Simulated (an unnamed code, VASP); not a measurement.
# How long does r²SCAN take for Mn2Ge?

The system is a crystal of composition Mn2Ge. A run at the r²SCAN level (6 atoms, 7×7×4 k mesh) took 6.4 min in VASP, with 1 MPI rank on an Intel Xeon Platinum 8375C (Ice Lake).

Starting cell: 6 atoms, space group P4/nmm, edges of 3.759, 3.759 and 6.322 Å, angles of 90°, 14.89 Å³ per atom. Relaxation of cell and atoms, run with the unnamed code. Further output: populations. Settings: plane waves to 420 eV with PAW; a 4×4×3 k mesh; spin-polarised; PBE. Result: relaxed volume 13.85 Å³/atom, no gap, net moment 10.30 μB.

Another cell: 6 atoms, space group P4/nmm, edges of 3.646, 3.646 and 6.004 Å, angles of 90°, 13.30 Å³ per atom. Single point with forces and stress, computed with VASP 6.6.1. Settings: plane waves to 520 eV with PAW (Ge_d, Mn_pv); a 7×7×4 k mesh; no spin polarisation. r²SCAN took 6.4 min with 1 MPI rank on an Intel Xeon Platinum 8375C (Ice Lake). Result: no gap, pressure −14.4 GPa, largest force 1.527 eV/Å.

The forces show that the atoms are well away from equilibrium. The time of r²SCAN includes a first step with PBE, which took 1.7 min.

Each step of the r²SCAN run was launched with `mpirun -np 1 vasp_std > vasp.out`.

Each time is the wall time of a single run on a host shared with other jobs, which makes it rough. The unnamed code was a development build of December 2026. The results hold for the settings shown, and need not be converged.
